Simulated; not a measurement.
# What PBE and RPA@PBE cost for PtAg6

PtAg6 has 7 atoms, and is taken here with a charge of −1 and with spin multiplicity 2. A run at the RPA@PBE/def2-TZVPD level (283 basis functions) needed 67 s, on 4 threads of an Arm Neoverse V1, building on an earlier run. Every run below took under five minutes.

Neighbour distances: Pt–Ag 2.68 to 2.72 Å, Ag–Ag 2.79 to 3.20 Å. Single points, computed with an electronic-structure code. Settings: def2-TZVPD (283 functions); unrestricted; no search from other starts; core potential; started from an earlier run. Each run used 4 threads of an Arm Neoverse V1.

| Method | Energy (hartree) | Correlation energy (hartree) | Wall time | Notes |
| --- | --- | --- | --- | --- |
| PBE-D4 | −1001.74293 | – | 20 s | also forces |
| r²SCAN-D4 | −1001.94250 | – | 44 s |  |
| PBE0-D4 | −1001.53089 | – | 37 s |  |
| MP2 | −998.73281 | −3.50728 | 68 s | no frozen orbitals |
| RPA@PBE | −999.52664 | −4.49084 | 67 s | no frozen orbitals |

No ratio to PBE-D4 is drawn for the higher levels, since the runs differ in settings.

The RPA@PBE run was launched with `dft run in.yaml --threads 4 --pin off --events-out ev --progress --plain --max-ram 4787MiB`.

Times are wall-clock times, each measured once on a shared host, where other jobs can slow it. The program was a development build of December 2026, and later builds may differ in speed. Results belong to these settings; their convergence is not shown here.
